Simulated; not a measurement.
What r²SCAN and CCSD(T) cost for SnPH5S

SnPH5S (SMILES [PH3+][SnH-][SH]) has 8 atoms, and is taken here as neutral and with spin multiplicity 1. A run at the CCSD(T)/def2-TZVP level (154 basis functions) took 36 s, on 2 threads of an Arm Neoverse V1. Every run below took under a minute.

Neighbour distances include: Sn–S 2.52 Å, Sn–P 2.80 Å, Sn–H 1.78 Å, S–H 1.35 Å. Single points, run with an electronic-structure code. Settings: core potential. Hardware for each run: 2 threads of an Arm Neoverse V1.

Method   Basis                       Energy (hartree)  Correlation energy (hartree)  HOMO–LUMO gap (eV)  Dipole (D)  Wall time  Notes
PBE0     def2-TZVPD (190 functions)  −956.62385        –                             5.07                3.47        6.3 s      also forces
CCSD(T)  def2-TZVP (154 functions)   −955.28691        −0.71908                      –                   –           36 s       14 frozen orbitals

No ratio is drawn from the two times, since the runs differ in settings.

Another geometry was used too. Neighbour distances include: Sn–S 2.46 Å, Sn–P 2.74 Å, Sn–H 1.86 Å, S–H 1.32 Å. Single point, computed with an electronic-structure code. Settings: def2-SVP (87 functions); no search from other starts; core potential. r²SCAN-D4 took 1.6 s on 2 threads of an Arm Neoverse V1. Result: energy −956.64482 hartree.

The CCSD(T)/def2-TZVP run was launched with:
    dft run input.yaml --threads 2 --pin off --max-ram 4350MiB --events-out events.jsonl --progress --plain --runs-dir runs

Each time is the wall time of a single run on a host shared with other jobs, which makes it rough. The times of the program are those of a development build of December 2026. Unless noted, its times include a search for a lower state from other starts. The results hold for the settings shown, and need not be converged.
